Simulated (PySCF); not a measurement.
# C6H10O at 3 levels of theory: results, times and hardware

C6H10O (SMILES CC=CC=CCO) has 17 atoms, and is taken here as neutral and with spin multiplicity 1. An NMR calculation at the B3LYP/pcSseg-1 level (169 basis functions) took 21 s in PySCF, on 1 thread of an Arm Neoverse V1. Every run below took under a minute.

Neighbour distances: C–O 1.41 Å, C–C 1.33 to 1.50 Å, O–H 0.96 Å, C–H 1.08 to 1.10 Å. NMR calculations, run with PySCF 2.14.0 (with in-house routines). Settings: pcSseg-1 (169 functions); density fitting. Hardware for each run: 1 thread of an Arm Neoverse V1.
- LDA: 29 s; mean C shielding 72.8 ppm, mean H shielding 27.20 ppm, HOMO–LUMO gap 3.69 eV
- B3LYP (continuum solvent, chloroform; also field gradients): 21 s; mean C shielding 74.7 ppm, mean H shielding 27.74 ppm, HOMO–LUMO gap 5.27 eV
- PBE0 (also field gradients): 20 s; mean C shielding 80.6 ppm, mean H shielding 27.74 ppm, HOMO–LUMO gap 5.65 eV

No ratio to LDA is drawn for B3LYP or PBE0, since the runs differ in settings.

Times are wall-clock times, each measured once on a host shared with other jobs, which makes it rough. Results belong to these settings; their convergence is not shown here.
